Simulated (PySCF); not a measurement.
# What KT3 and B3LYP cost for C5H8O3

C5H8O3 (SMILES O=CC1CCOCO1) has 16 atoms, and is taken here as neutral and with spin multiplicity 1. A run at the B3LYP/def2-SVP level (152 basis functions) took 9.6 s in PySCF, on 1 thread of an Arm Neoverse V1. Every run below took under a minute.

Neighbour distances: C–O 1.20 to 1.42 Å, C–C 1.51 to 1.54 Å, C–H 1.09 to 1.11 Å. Single point, computed with PySCF 2.14.0 (with in-house routines). Settings: def2-SVP (152 functions); density fitting; continuum solvent, tetrahydrofuran. B3LYP took 9.6 s on 1 thread of an Arm Neoverse V1. Result: energy −420.67823 hartree, HOMO–LUMO gap 6.15 eV, dipole 2.17 D.

The geometry is the same as above. NMR calculation with field gradients and fields on a grid, run with PySCF 2.14.0 (with in-house routines). Settings: pcSseg-1 (176 functions); density fitting; continuum solvent, tetrahydrofuran. KT3 took 26 s on 1 thread of an Arm Neoverse V1. Result: mean C shielding 88.5 ppm, mean H shielding 27.12 ppm, HOMO–LUMO gap 4.12 eV.

Times are wall-clock times, each measured once on a host shared with other jobs, which makes it rough. Results belong to these settings; their convergence is not shown here.
